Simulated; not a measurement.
# CH9BSSi at 4 levels of theory: results, times and hardware

CH9BSSi (SMILES [BH3-][SH+][SiH2]C) has 13 atoms, and is taken here as neutral and with spin multiplicity 1. A run at the CCSD(T)/def2-SVP level (109 basis functions) took 13 s, on 2 threads of an Intel Xeon at 2.5 GHz (Skylake/Cascade Lake).

Neighbour distances include: Si–S 2.21 Å, B–S 2.08 Å, Si–C 1.87 Å, S–H 1.36 Å. Single points, computed with an electronic-structure code. Each one ran with 2 threads of an Intel Xeon at 2.5 GHz (Skylake/Cascade Lake).
- PBE0 (def2-TZVPD, 244 functions; also forces): 17 s; energy −755.75236 hartree, HOMO–LUMO gap 7.47 eV, dipole 5.01 D
- MP2 (def2-TZVPP, 272 functions; 12 frozen orbitals): 14 s; energy −754.92914 hartree, correlation energy −0.62457 hartree
- CCSD(T) (def2-SVP, 109 functions; 12 frozen orbitals): 13 s; energy −754.57063 hartree, correlation energy −0.58203 hartree

No ratio to PBE0/def2-TZVPD is drawn for MP2/def2-TZVPP or CCSD(T)/def2-SVP, since the runs differ in settings.

Another geometry was used too. Neighbour distances include: Si–S 2.22 Å, B–S 2.03 Å, Si–C 1.89 Å, S–H 1.33 Å. Single point, run with an electronic-structure code. Settings: def2-SVP (109 functions); no search from other starts. r²SCAN-D4 took 3.6 s on 2 threads of an Intel Xeon at 2.5 GHz (Skylake/Cascade Lake). Result: energy −755.68930 hartree.

The CCSD(T)/def2-SVP run was launched with `dft run input.yaml --threads 2 --pin off --max-ram 4350MiB --events-out events.jsonl --progress --plain --runs-dir runs`.

Times are wall-clock times, each measured once on a host shared with other jobs, which makes it rough. The program was a development build of December 2026, and later builds may differ in speed. Unless noted, its times include a search for a lower state from other starts. The results hold for the settings shown, and need not be converged.
